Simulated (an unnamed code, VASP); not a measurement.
# How long does HSE06 take for SnGe5?

The system is a crystal of composition SnGe5. A run at the HSE06 level (6 atoms, 6×6×2 k mesh) needed 2.8 min in the unnamed code, on 4 threads of an Arm Neoverse V1.

Cell: 6 atoms, space group P3m1, edges of 4.139, 4.139 and 10.073 Å, angles of 90°, 90° and 120°, 24.91 Å³ per atom. Single points with forces and stress, run with the unnamed code. Settings: no spin polarisation.
- PBE (plane waves to 420 eV with PAW; 12×12×4 mesh; also bands on a path): 24 s on 4 threads of an Arm Neoverse V1; no gap, pressure 2.4 GPa, largest force 0.091 eV/Å
- r²SCAN (plane waves to 500 eV with PAW; 6×6×2 mesh): 11 s on 2 threads of an Arm Neoverse V1; no gap, pressure 0.0 GPa, largest force 0.001 eV/Å
- HSE06 (plane waves to 420 eV with PAW; 6×6×2 mesh; also bands on a path): 2.8 min on 4 threads of an Arm Neoverse V1; no gap, pressure 0.1 GPa, largest force 0.099 eV/Å

No ratio to PBE is drawn for r²SCAN or HSE06, since the runs differ in hardware or settings.

Starting cell: 6 atoms, space group P3m1, edges of 4.198, 4.198 and 10.214 Å, angles of 90°, 90° and 120°, 25.99 Å³ per atom. Relaxation of cell and atoms, computed with VASP 6.6.1. Settings: plane waves to 600 eV with PAW (Ge_d, Sn_d); a 6×6×2 k mesh; no spin polarisation; r²SCAN with 1 MPI rank on a virtual AMD Turin. Result: relaxed volume 24.92 Å³/atom, no gap.

r²SCAN includes a first step with PBE.

The HSE06 run was launched with `dft run input.yaml --threads 4 --pin off --max-ram 6451MiB --backend cpu --events-out ev --progress --plain --runs-dir out`.

Each time is the wall time of a single run on a host shared with other jobs, which makes it rough. The times of the unnamed code are those of a development build of December 2026. The results hold for the settings shown, and need not be converged.
